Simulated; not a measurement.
C3H6Ge at 8 levels of theory: results, times and hardware

C3H6Ge (SMILES CC#[C][GeH3]) has 10 atoms, and is taken here as neutral and with spin multiplicity 1. A run at the CCSD(T)/def2-TZVPP level (225 basis functions) needed 75 s, on 4 threads of an Arm Neoverse V2. Every run below took under five minutes.

Neighbour distances: Ge–C 1.89 Å, C–C 1.21 to 1.45 Å, Ge–H 1.53 Å, C–H 1.09 Å. Single points, computed with an electronic-structure code. Each one ran with 4 threads of an Arm Neoverse V2.

Method     Basis                       Energy (hartree)  Correlation energy (hartree)  HOMO–LUMO gap (eV)  Dipole (D)  Wall time  Notes
PBE-D4     def2-TZVPP (225 functions)  −2194.43156       –                             6.00                1.17        1.6 s      also forces
r²SCAN-D4  def2-TZVPP (225 functions)  −2194.82546       –                             6.48                1.22        2.8 s      also forces
PBE0-D4    def2-TZVPP (225 functions)  −2194.50128       –                             8.12                –           1.8 s
ωB97M-V    def2-TZVPP (225 functions)  −2194.72818       –                             12.32               1.11        7.0 s      also forces
ωB97X-V    def2-TZVPP (225 functions)  −2194.68289       –                             12.61               –           4.7 s
B2PLYP     def2-TZVPP (225 functions)  −2194.43287       –                             –                   –           3.2 s      12 frozen orbitals
MP2        def2-QZVPP (440 functions)  −2193.52889       −1.03041                      –                   –           12 s       12 frozen orbitals
CCSD(T)    def2-TZVPP (225 functions)  −2193.25191       −0.80046                      –                   –           75 s       12 frozen orbitals

With matching settings and hardware, r²SCAN-D4/def2-TZVPP took about 1.8 times as long as PBE-D4/def2-TZVPP, and ωB97M-V/def2-TZVPP about 4.5 times. No ratio to PBE-D4/def2-TZVPP is drawn for the other higher levels, since the runs differ in settings.

The CCSD(T)/def2-TZVPP run was launched with:
    dft run in.yaml --threads 4 --pin off --events-out ev --progress --plain --max-ram 10444MiB

Each time is the wall time of a single run on a host shared with other jobs, which makes it rough. The program was a development build of December 2026, and later builds may differ in speed. Unless noted, its times include a search for a lower state from other starts. Results belong to these settings; their convergence is not shown here.
